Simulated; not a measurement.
# How long does CCSD(T) take for C2H3F2?

C2H3F2 has 7 atoms, and is taken here with a charge of +1 and with spin multiplicity 1. A run at the CCSD(T)/def2-TZVPP level (166 basis functions) finished in 1.7 min, on 8 threads of an Arm Neoverse N1.

Neighbour distances: C–F 1.32 to 1.38 Å, C–C 1.54 Å, C–H 0.88 to 0.89 Å. No bond of normal length joins C2H2F2 and H, which come within 1.46 Å. The geometry need not be a minimum. Single points with forces, run with an electronic-structure code. Settings: def2-TZVPP (166 functions). Hardware for each run: 8 threads of an Arm Neoverse N1.

| Method | Energy (hartree) | Correlation energy (hartree) | HOMO–LUMO gap (eV) | Wall time | Notes |
| --- | --- | --- | --- | --- | --- |
| PBE-D4 | −276.99298 | – | – | 0.95 s |  |
| r²SCAN-D4 | −277.14759 | – | – | 1.9 s |  |
| B3LYP-D4 | −277.28409 | – | – | 1.2 s |  |
| PBE0-D4 | −276.99033 | – | 5.62 | 1.8 s |  |
| ωB97M-V | −277.19202 | – | – | 3.2 s |  |
| CCSD(T) | −276.80545 | −0.85025 | – | 1.7 min | 4 frozen orbitals |

On like hardware and at like settings, ωB97M-V took about 1.7 times as long as r²SCAN-D4, and CCSD(T) about 55 times.

The CCSD(T) run was launched with `dft run in.yaml --threads 8 --pin off --events-out ev --progress --plain --max-ram 10444MiB`.

Times are wall-clock times, each measured once on a host shared with other jobs, which makes it rough. The program was a development build of December 2026, and later builds may differ in speed. Unless noted, its times include a search for a lower state from other starts. Results belong to these settings; their convergence is not shown here.
